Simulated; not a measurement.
# C6H18N3OTa at 11 levels of theory: results, times and hardware

C6H18N3OTa has 29 atoms, and is taken here as neutral and with spin multiplicity 1. A run at the CCSD(T)/def2-TZVPP level (618 basis functions) finished in 1.8 min, on one NVIDIA H100 GPU and 10 threads of an AMD EPYC 7R13 (Zen 3).

Neighbour distances include: Ta–O 1.73 Å, Ta–N 2.00 Å, Ta–C 3.02 to 3.07 Å, C–N 1.44 Å. Single points, computed with an electronic-structure code. Settings: core potential. Each run used one NVIDIA H100 GPU and 10 threads of an AMD EPYC 7R13 (Zen 3).

| Method | Basis | Energy (hartree) | Correlation energy (hartree) | HOMO–LUMO gap (eV) | Dipole (D) | Wall time | Notes |
| --- | --- | --- | --- | --- | --- | --- | --- |
| LDA | def2-TZVPP (618 functions) | −532.08690 | – | 4.01 | – | 2.2 s |  |
| revPBE-D4 | def2-TZVPP (618 functions) | −536.30522 | – | 4.12 | – | 2.2 s |  |
| B97M-V | def2-TZVPP (618 functions) | −536.28204 | – | 4.61 | – | 3.4 s |  |
| r²SCAN-D4 | def2-TZVPP (618 functions) | −536.08380 | – | 4.51 | 3.60 | 3.0 s | also forces |
| HSE06-D4 | def2-TZVPP (618 functions) | −535.72971 | – | 5.39 | – | 2.9 s |  |
| PBE0-D4 | def2-TZVPP (618 functions) | −535.75876 | – | 6.16 | – | 2.3 s |  |
| ωB97X-V | def2-TZVPP (618 functions) | −536.14496 | – | 10.20 | – | 3.6 s |  |
| B2PLYP | def2-TZVPP (618 functions) | −535.80733 | – | – | – | 3.9 s | 10 frozen orbitals |
| MP2 | def2-QZVPP (1191 functions) | −535.16886 | −2.54507 | – | – | 7.0 s | 10 frozen orbitals |
| RPA@PBE | def2-TZVPP (618 functions) | −536.20004 | −3.74402 | – | – | 6.0 s | 10 frozen orbitals |
| CCSD(T) | def2-TZVPP (618 functions) | −535.12526 | −2.52466 | – | – | 1.8 min | 10 frozen orbitals |

No ratio to LDA/def2-TZVPP is drawn for the higher levels, because of different settings or a GPU on a shared host.

The CCSD(T)/def2-TZVPP run was launched with `dft run in.yaml --threads 10 --pin off --events-out ev --progress --plain --max-ram 110592MiB --backend cuda --devices 0, --max-vram 75GiB`.

Each time is the wall time of a single run on a shared host, where other jobs can slow it. The times of the program are those of a development build of December 2026. Unless noted, its times include a search for a lower state from other starts. The results hold for the settings shown, and need not be converged.
